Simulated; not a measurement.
# C2H8AlFSi at 2 levels of theory: results, times and hardware

C2H8AlFSi has 13 atoms, and is taken here as neutral and with spin multiplicity 1. A run at the r²SCAN-D4/def2-SVP level (118 basis functions) finished in 3.6 s, on 2 threads of an Intel Xeon at 2.5 GHz (Skylake/Cascade Lake). Every run below took under ten seconds.

Neighbour distances include: Al–F 1.65 Å, Si–C 1.89 Å, Al–C 2.45 Å, C–C 1.34 Å. Single points, computed with an electronic-structure code. Hardware for each run: 2 threads of an Intel Xeon at 2.5 GHz (Skylake/Cascade Lake).
- r²SCAN-D4 (def2-SVP, 118 functions; no search from other starts): 3.6 s; energy −712.35912 hartree
- HF (STO-3G, 41 functions): 0.53 s; energy −702.10020 hartree

No ratio is drawn from the two times, since the runs differ in settings.

The r²SCAN-D4/def2-SVP run was launched with `dft run input.yaml --threads 2 --pin off --max-ram 4350MiB --events-out events.jsonl --progress --plain --runs-dir runs`.

Each time is the wall time of a single run on a host shared with other jobs, which makes it rough. The times of the program are those of a development build of December 2026. Unless noted, its times include a search for a lower state from other starts. The results hold for the settings shown, and need not be converged.
